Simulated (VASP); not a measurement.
The cost of calculations on PrSO

The system is a crystal of composition PrSO. A run at the r²SCAN+U level (6 atoms, 5×5×3 k mesh) finished in 2.0 h in VASP, with 1 MPI rank on an AMD EPYC (Zen 5).

Cell: 6 atoms, space group C2/m, edges of 4.070, 4.070 and 7.036 Å, angles of 97.8°, 97.8° and 90.2°, 19.06 Å³ per atom. Single points with forces, stress and populations, run with VASP 6.6.1. Settings: a 5×5×3 k mesh; spin-polarised. Each one ran with 1 MPI rank on an AMD EPYC (Zen 5).

Method    Basis                   Gap (eV)  Pressure (GPa)  Largest force (eV/Å)  Net moment (μB)  Wall time  Notes
PBEsol+U  PAW (O, Pr, S), 600 eV  –         −1.7            2.828                 2.20             39 min     U = 7 eV on Pr; total moment held
r²SCAN+U  PAW (O, Pr, S), 800 eV  2.38      −2.8            0.349                 4.00             2.0 h      U = 3 eV on Pr; also fields on a grid

No cost ratio is given, since the runs differ in settings. The time of r²SCAN+U includes a first step with PBE, which took 64 min.

Each step of the r²SCAN+U run was launched with:
    mpirun -np 1 vasp_std > vasp.out

Each time is the wall time of a single run on a shared host, where other jobs can slow it. Gaps are read on the k mesh, which can miss the band edges. Some runs may not have reached the lowest state. The results hold for the settings shown, and need not be converged.
